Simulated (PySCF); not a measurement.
# Timings for SiIF3: BP86, B3LYP and more

SiIF3 (SMILES F[Si](F)(F)I) has 5 atoms, and is taken here as neutral and with spin multiplicity 1. A run at the B3LYP/6-311G** level (142 basis functions) took 2.0 min in PySCF, on 1 thread of an Intel Xeon at 2.5 GHz (Skylake/Cascade Lake). Every run below took under five minutes.

Neighbour distances: Si–I 2.38 Å, Si–F 1.57 Å. Single points with forces, run with PySCF 2.14.0. Hardware for each run: 1 thread of an Intel Xeon at 2.5 GHz (Skylake/Cascade Lake).

| Method | Basis | Energy (hartree) | Correlation energy (hartree) | HOMO–LUMO gap (eV) | Dipole (D) | Wall time | Notes |
| --- | --- | --- | --- | --- | --- | --- | --- |
| BP86 | def2-TZVP (180 functions) | −887.27410 | – | 5.74 | 1.11 | 4.2 min | core potential |
| TPSS | def2-SVP (86 functions) | −886.53153 | – | 6.08 | 0.87 | 80 s | core potential |
| HF | def2-SVP (86 functions) | −883.79272 | – | 14.40 | 1.19 | 17 s | core potential |
| B3LYP | 6-311G** (142 functions) | −7508.88310 | – | 7.36 | 1.17 | 2.0 min |  |
| CAM-B3LYP | def2-SVP (86 functions) | −886.55574 | – | 10.31 | 1.01 | 85 s | core potential |
| PBE0 | def2-SVP (86 functions) | −886.22123 | – | 7.95 | 1.04 | 48 s | core potential |
| MP2 | STO-3G (51 functions) | −7430.60360 | −0.08004 | – | – | 14 s | 26 frozen orbitals |

With matching settings and hardware, PBE0/def2-SVP took about 0.61 times as long as TPSS/def2-SVP. A ratio under one can come from fewer iterations or a quieter host. No ratio to TPSS/def2-SVP is drawn for B3LYP/6-311G** or MP2/STO-3G, since the runs differ in settings.

The B3LYP/6-311G** run was launched with `OMP_NUM_THREADS=1 python job.py`.

Times are wall-clock times, each measured once on a host shared with other jobs, which makes it rough. The results hold for the settings shown, and need not be converged.
